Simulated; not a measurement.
# What HF and B3LYP cost for C3H7NO

C3H7NO (SMILES CCC(N)=O) has 12 atoms, and is taken here as neutral and with spin multiplicity 3, which need not be its ground state. A run at the B3LYP/6-31G* level (89 basis functions) finished in 32 s, on 1 thread of an Arm Neoverse V2.

Neighbour distances include: C–O 1.21 Å, C–N 1.36 Å, C–C 1.51 to 1.52 Å, N–H 1.00 Å. Single points, run with an electronic-structure code. Settings: unrestricted. Hardware for each run: 1 thread of an Arm Neoverse V2.

| Method | Basis | Energy (hartree) | Wall time |
| --- | --- | --- | --- |
| HF | 3-21G (59 functions) | −245.47675 | 3.6 s |
| B3LYP | 6-31G* (89 functions) | −248.32762 | 32 s |

No ratio is drawn from the two times, since the runs differ in settings.

The B3LYP/6-31G* run was launched with `dft run run.yaml --threads 1 --pin off --max-ram 3480MiB --events-out events.jsonl --progress --plain --runs-dir runs`.

Times are wall-clock times, each measured once on a host shared with other jobs, which makes it rough. The times of the program are those of a development build of December 2026. Unless noted, its times include a search for a lower state from other starts. The results hold for the settings shown, and need not be converged.
